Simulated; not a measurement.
# How long does CCSD(T) take for GaAlBSiH4Cl?

GaAlBSiH4Cl has 9 atoms, and is taken here as neutral and with spin multiplicity 1. A run at the CCSD(T)/def2-SVP level (120 basis functions) took 13 s, on 2 threads of an Intel Xeon Platinum 8375C (Ice Lake).

Neighbour distances include: Ga–Si 2.37 Å, Ga–Al 2.45 Å, Ga–B 2.05 Å, Al–Cl 2.11 Å. Single points, run with an electronic-structure code. Each run used 2 threads of an Intel Xeon Platinum 8375C (Ice Lake).
- PBE0 (def2-TZVPD, 259 functions; also forces): 12 s; energy −2943.59556 hartree, HOMO–LUMO gap 3.62 eV, dipole 1.75 D
- MP2 (def2-TZVPP, 261 functions; 25 frozen orbitals): 13 s; energy −2941.34763 hartree, correlation energy −0.70941 hartree
- CCSD(T) (def2-SVP, 120 functions; 25 frozen orbitals): 13 s; energy −2940.67075 hartree, correlation energy −0.65127 hartree

No ratio to PBE0/def2-TZVPD is drawn for MP2/def2-TZVPP or CCSD(T)/def2-SVP, since the runs differ in settings.

The CCSD(T)/def2-SVP run was launched with `dft run input.yaml --threads 2 --pin off --max-ram 4350MiB --events-out events.jsonl --progress --plain --runs-dir runs`.

Each time is the wall time of a single run on a host shared with other jobs, which makes it rough. The times of the program are those of a development build of December 2026. Unless noted, its times include a search for a lower state from other starts. The results hold for the settings shown, and need not be converged.
